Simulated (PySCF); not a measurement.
# Timings for CH9BrSi4: B97-2 and PBE0

CH9BrSi4 (SMILES C[SiH]1[SiH2][SiH](Br)[SiH2]1) has 15 atoms, and is taken here as neutral and with spin multiplicity 1. An NMR calculation at the PBE0/pcSseg-1 level (199 basis functions) took 55 s in PySCF, on 1 thread of an Arm Neoverse N1. Every run below took under a minute.

Neighbour distances include: Si–Br 2.28 Å, Si–Si 2.37 Å, Si–C 1.90 Å, Si–H 1.46 to 1.47 Å. NMR calculations, computed with PySCF 2.14.0 (with in-house routines). Settings: density fitting. Each one ran with 1 thread of an Arm Neoverse N1.
- B97-2 (STO-3G, 68 functions; continuum solvent, acetone): 13 s; mean C shielding 234.1 ppm, mean H shielding 31.56 ppm, HOMO–LUMO gap 8.27 eV
- PBE0 (pcSseg-1, 199 functions; also field gradients): 55 s; mean C shielding 191.9 ppm, mean H shielding 28.36 ppm, HOMO–LUMO gap 5.34 eV

No ratio is drawn from the two times, since the runs differ in settings.

Each time is the wall time of a single run on a host shared with other jobs, which makes it rough. The results hold for the settings shown, and need not be converged.
